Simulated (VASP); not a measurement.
# What PBE and r²SCAN cost for PrAs

The system is a crystal of composition PrAs. A run at the r²SCAN level (2 atoms, 10×10×10 k mesh) needed 13 min in VASP, with 1 MPI rank on an AMD EPYC (Zen 5).

Cell: 2 atoms, space group Pm-3m, edges of 3.648 Å, angles of 90°, 24.26 Å³ per atom. Single points with populations, computed with VASP 6.6.1. Settings: spin-polarised. Each one ran with 1 MPI rank on an AMD EPYC (Zen 5).
- PBE (plane waves to 600 eV with PAW (As, Pr); 6×6×6 mesh): 62 s; no gap, pressure −0.6 GPa, net moment 2.00 μB
- r²SCAN (plane waves to 800 eV with PAW (As, Pr); 10×10×10 mesh): 13 min; no gap, pressure 1.4 GPa, net moment 2.07 μB

No cost ratio is given, since the runs differ in settings. The time of r²SCAN includes a first step with PBE, which took 3.7 min.

Each step of the r²SCAN run was launched with `mpirun -np 1 vasp_std > vasp.out`.

Times are wall-clock times, each measured once on a host shared with other jobs, which makes it rough. Some runs may not have reached the lowest state. The results hold for the settings shown, and need not be converged.
